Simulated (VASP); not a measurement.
# What PBE and HSE06 cost for ZnH

The system is a crystal of composition ZnH. A run at the HSE06 level (2 atoms, 5×5×5 k mesh) needed 3.5 min in VASP, with 1 MPI rank on an AMD EPYC (Zen 5).

Cell: 2 atoms, space group F-43m, edges of 3.134 Å, angles of 60°, 10.88 Å³ per atom. Single points with bands on a path, run with VASP 6.6.1. Settings: plane waves to 520 eV with PAW (H, Zn); a 10×10×10 k mesh; no spin polarisation. Each one ran with 1 MPI rank on an Intel Xeon 6975P-C (Granite Rapids).

| Method | Gap (eV) | Pressure (GPa) | Wall time |
| --- | --- | --- | --- |
| PBE | none | 0.3 | 10 s |
| PW91 | none | 0.4 | 10 s |
| TB-mBJ | none | – | 26 s |
| r²SCAN | none | −2.6 | 40 s |

With matching settings and hardware, r²SCAN took about 3.8 times as long as PBE. No ratio to PBE is drawn for TB-mBJ, because of possibly different loads on the hosts. The time of TB-mBJ includes a first step with PBE, which took 3.9 s.

Another cell: 2 atoms, space group F-43m, edges of 3.302 Å, angles of 60°, 12.73 Å³ per atom. Single points, run with VASP 6.6.1. Settings: no spin polarisation.

| Method | Basis | k mesh | Gap (eV) | Pressure (GPa) | Wall time | Hardware | Notes |
| --- | --- | --- | --- | --- | --- | --- | --- |
| PBE | PAW (H, Zn), 520 eV | 6×6×6 | none | −6.0 | 13 s | 1 MPI rank, Intel Xeon Platinum 8488C (Sapphire Rapids) |  |
| HSE06 | PAW (H, Zn), 400 eV | 5×5×5 | none | −5.9 | 3.5 min | 1 MPI rank, AMD EPYC (Zen 5) | also fields on a grid |

No ratio is drawn from the two times, since the runs differ in hardware and settings. The time of HSE06 includes a first step with PBE, which took 4.2 s.

Each step of the HSE06 run was launched with `mpirun -np 1 vasp_std > vasp.out`.

Times are wall-clock times, each measured once on a host shared with other jobs, which makes it rough. The 5×5×5 mesh is coarse, and a denser one would cost more. Results belong to these settings; their convergence is not shown here.
